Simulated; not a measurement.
The cost of calculations on CrSiS

The system is a crystal of composition CrSiS. A run at the r²SCAN level (3 atoms, 12×12×8 k mesh) took 24 s, on 1 thread of an Arm Neoverse V1.

Cell: 3 atoms, space group P4mm, edges of 2.881, 2.881 and 4.948 Å, angles of 90°, 13.69 Å³ per atom. Single points with forces and stress, computed with an electronic-structure code. Settings: a 12×12×8 k mesh; no spin polarisation. Each one ran with 1 thread of an Arm Neoverse V1.

Method  Basis        Gap (eV)  Pressure (GPa)  Largest force (eV/Å)  Wall time  Notes
PBE     PAW, 420 eV  none      0.0             0.008                 51 s       also bands on a path, DOS, Bader charges, populations and fields on a grid
r²SCAN  PAW, 500 eV  none      −2.2            0.177                 24 s

No cost ratio is given, since the runs differ in settings.

The r²SCAN run was launched with:
    dft run input.yaml --threads 1 --pin off --max-ram 2560MiB --backend cpu --events-out ev --progress --plain --runs-dir out

Each time is the wall time of a single run on a host shared with other jobs, which makes it rough. The program was a development build of December 2026, and later builds may differ in speed. Results belong to these settings; their convergence is not shown here.
